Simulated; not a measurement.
BGePH2: results and run times by method

BGePH2 (SMILES [BH]1[PH]#[Ge]1) has 5 atoms, and is taken here as neutral and with spin multiplicity 3, which need not be its ground state. A run at the r²SCAN-D4/def2-SVP level (74 basis functions) needed 2.3 s, on 2 threads of an Arm Neoverse V1.

Neighbour distances include: Ge–P 2.40 Å, B–Ge 2.06 Å, B–P 1.82 Å, P–H 1.41 Å. Single points, run with an electronic-structure code. Settings: unrestricted. Each run used 2 threads of an Arm Neoverse V1.

Method     Basis                    Energy (hartree)  Wall time  Notes
r²SCAN-D4  def2-SVP (74 functions)  −2443.89057       2.3 s      no search from other starts
HF         STO-3G (34 functions)    −2414.06672       0.66 s

No cost ratio is given, since the runs differ in settings.

The r²SCAN-D4/def2-SVP run was launched with:
    dft run input.yaml --threads 2 --pin off --max-ram 4350MiB --events-out events.jsonl --progress --plain --runs-dir runs

Times are wall-clock times, each measured once on a host shared with other jobs, which makes it rough. The program was a development build of December 2026, and later builds may differ in speed. Unless noted, its times include a search for a lower state from other starts. Results belong to these settings; their convergence is not shown here.
